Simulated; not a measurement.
# The cost of calculations on Au5Ag

The system is a crystal of composition Au5Ag. A relaxation of cell and atoms at the r²SCAN level (6 atoms, 12×12×6 k mesh) needed 3.6 min, on 1 thread of an Intel Xeon Platinum 8488C (Sapphire Rapids).

Starting cell: 6 atoms, space group P-3m1, edges of 4.630, 4.630 and 5.671 Å, angles of 90°, 90° and 120°, 17.55 Å³ per atom. Relaxation of cell and atoms, computed with an electronic-structure code. Settings: plane waves to 500 eV with PAW; a 12×12×6 k mesh; no spin polarisation. r²SCAN took 3.6 min on 1 thread of an Intel Xeon Platinum 8488C (Sapphire Rapids). Result: relaxed volume 17.58 Å³/atom, no gap.

Starting cell: 6 atoms, space group P-3m1, edges of 4.581, 4.581 and 5.611 Å, angles of 90°, 90° and 120°, 17.00 Å³ per atom. Relaxation of cell and atoms, run with an electronic-structure code. Further output: fields on a grid. Settings: plane waves to 420 eV with PAW; a 12×12×6 k mesh; no spin polarisation. PBEsol took 3.0 min on 1 thread of an Intel Xeon Platinum 8259CL (Cascade Lake). Result: relaxed volume 16.98 Å³/atom, no gap.

The r²SCAN run was launched with `dft run input.yaml --threads 1 --pin off --max-ram 2560MiB --backend cpu --events-out ev --progress --plain --runs-dir out`.

Times are wall-clock times, each measured once on a host shared with other jobs, which makes it rough. The times of the program are those of a development build of December 2026. Results belong to these settings; their convergence is not shown here.
